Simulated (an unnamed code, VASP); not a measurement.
# Timings for VMn: PBE, r²SCAN0 and more

The system is a crystal of composition VMn. A run at the r²SCAN0 level (2 atoms, 5×5×5 k mesh) needed 56 s in the unnamed code, on 2 threads of an Arm Neoverse V1.

Cell: 2 atoms, space group Pm-3m, edges of 2.900 Å, angles of 90°, 12.19 Å³ per atom. Single points, computed with the unnamed code.

| Method | Basis | k mesh | Gap (eV) | Pressure (GPa) | Wall time | Hardware | Notes |
| --- | --- | --- | --- | --- | --- | --- | --- |
| PBE | PAW, 600 eV | 18×18×18 | none | – | 2.3 s | 2 threads, Intel Xeon 6975P-C (Granite Rapids) | no spin polarisation |
| r²SCAN | PAW, 500 eV | 14×14×14 | none | −11.3 | 7.0 s | 1 thread, Intel Xeon at 2.6 GHz (Ice Lake) | no spin polarisation; also forces and stress |
| r²SCAN0 | PAW, 500 eV | 5×5×5 | 1.58 | 34.4 | 56 s | 2 threads, Arm Neoverse V1 | spin-polarised; also forces, stress, DOS and fields on a grid |

No ratio to PBE is drawn for r²SCAN or r²SCAN0, since the runs differ in hardware and settings.

Starting cell: 2 atoms, space group Pm-3m, edges of 2.873 Å, angles of 90°, 11.85 Å³ per atom. Relaxations of cell and atoms, run with VASP 6.6.1. Settings: a 20×20×20 k mesh; no spin polarisation.

| Method | Basis | Relaxed volume (Å³/atom) | Gap (eV) | Hardware |
| --- | --- | --- | --- | --- |
| PBE | PAW (Mn_pv, V_sv), 600 eV | 11.84 | none | 1 MPI rank, Intel Xeon Platinum 8488C (Sapphire Rapids) |
| r²SCAN | PAW (Mn_pv, V_sv), 550 eV | 11.65 | none | 1 MPI rank, Intel Xeon |

The r²SCAN0 run was launched with `dft run input.yaml --threads 2 --pin off --max-ram 5632MiB --backend cpu --events-out ev --progress --plain --runs-dir out`.

Each time is the wall time of a single run on a host shared with other jobs, which makes it rough. The unnamed code was a development build of December 2026, and later builds may differ in speed. With spin, its times can include a search for a lower state. Gaps are read on the k mesh, which can miss the band edges. Some runs may not have reached the lowest state. Results belong to these settings; their convergence is not shown here.
